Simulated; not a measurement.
# What PBE and B3LYP cost for TaN2H6O2Cl

TaN2H6O2Cl has 12 atoms, and is taken here as neutral and with spin multiplicity 1. A geometry optimisation at the B3LYP-D4/def2-SVP level (136 basis functions) needed 2.3 min, on 4 threads of an Intel Xeon Platinum 8259CL (Cascade Lake). Every run below took under five minutes.

Neighbour distances at the start include: Ta–Cl 2.47 Å, Ta–O 2.02 Å, Ta–N 2.16 Å, O–H 1.01 Å. Geometry optimisation, computed with an electronic-structure code. Settings: def2-SVP (136 functions); core potential. B3LYP-D4 took 2.3 min on 4 threads of an Intel Xeon Platinum 8259CL (Cascade Lake). Result: energy −780.73494 hartree, dipole 2.75 D.

Neighbour distances at the start include: Ta–Cl 2.47 Å, Ta–O 2.02 Å, Ta–N 2.16 Å, O–H 1.01 Å. Geometry optimisation, run with an electronic-structure code. Settings: def2-SVP (136 functions); core potential. PBE took 49 s on 4 threads of an Arm Neoverse V1. Result: energy −780.24239 hartree, dipole 2.73 D.

The B3LYP-D4 run was launched with `dft run input.yaml --threads 4 --pin off --max-ram 5120MiB --backend cpu --events-out ev --progress --plain --runs-dir out`.

Each time is the wall time of a single run on a host shared with other jobs, which makes it rough. The program was a development build of December 2026, and later builds may differ in speed. Unless noted, its times include a search for a lower state from other starts. Results belong to these settings; their convergence is not shown here.
